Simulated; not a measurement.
# The cost of calculations on CHClGa

CHClGa has 4 atoms, and is taken here as neutral and with spin multiplicity 2. A run at the CCSDT/STO-3G level (33 basis functions) took 1.1 s, on 1 thread of an Arm Neoverse V2. Every run below took under five minutes.

Neighbour distances: Ga–Cl 2.18 Å, Ga–C 1.94 Å, C–H 1.09 Å. Single points, run with an electronic-structure code. Hardware for each run: 1 thread of an Arm Neoverse V2.

| Method | Basis | Energy (hartree) | Correlation energy (hartree) | Wall time | Notes |
| --- | --- | --- | --- | --- | --- |
| LDA | cc-pVDZ (64 functions) | −2418.71321 | – | 8.5 s | unrestricted |
| PBE | cc-pVDZ (64 functions) | −2423.08128 | – | 27 s | unrestricted |
| r²SCAN | cc-pVDZ (64 functions) | −2423.55742 | – | 73 s | unrestricted |
| HF | cc-pVDZ (64 functions) | −2421.11618 | – | 5.5 s | unrestricted |
| B3LYP | cc-pVDZ (64 functions) | −2423.68057 | – | 17 s | unrestricted |
| PBE0 | cc-pVDZ (64 functions) | −2423.16787 | – | 17 s | unrestricted |
| ωB97M-V | cc-pVDZ (64 functions) | −2423.47326 | – | 80 s | unrestricted |
| B2PLYP | cc-pVDZ (64 functions) | −2423.01163 | – | 23 s | 20 frozen orbitals; unrestricted |
| RPA@PBE | cc-pVDZ (64 functions) | −2421.54127 | −0.46834 | 38 s | 20 frozen orbitals; unrestricted |
| MRCISD+Q(9,9) | cc-pVDZ (64 functions) | −2421.40679 | – | 62 s | frozen core; restricted open-shell |
| CCSD(T) | def2-SVP (69 functions) | −2420.96481 | −0.32341 | 3.5 s | 20 frozen orbitals; restricted open-shell; no search from other starts |
| CCSDT | STO-3G (33 functions) | −2393.55704 | −0.06911 | 1.1 s | 20 frozen orbitals; unrestricted; no search from other starts; density fitting |

No ratio to PBE/cc-pVDZ is drawn for the higher levels, because of different settings or searches for a lower state. ⟨S²⟩ of the unrestricted determinant reaches 1.78, against 0.75 for a pure spin state.

The CCSDT/STO-3G run was launched with `dft run in.yaml --threads 1 --pin off --events-out ev --progress --plain --max-ram 2393MiB`.

Times are wall-clock times, each measured once on a host shared with other jobs, which makes it rough. The times of the program are those of a development build of December 2026. Unless noted, its times include a search for a lower state from other starts. Results belong to these settings; their convergence is not shown here.
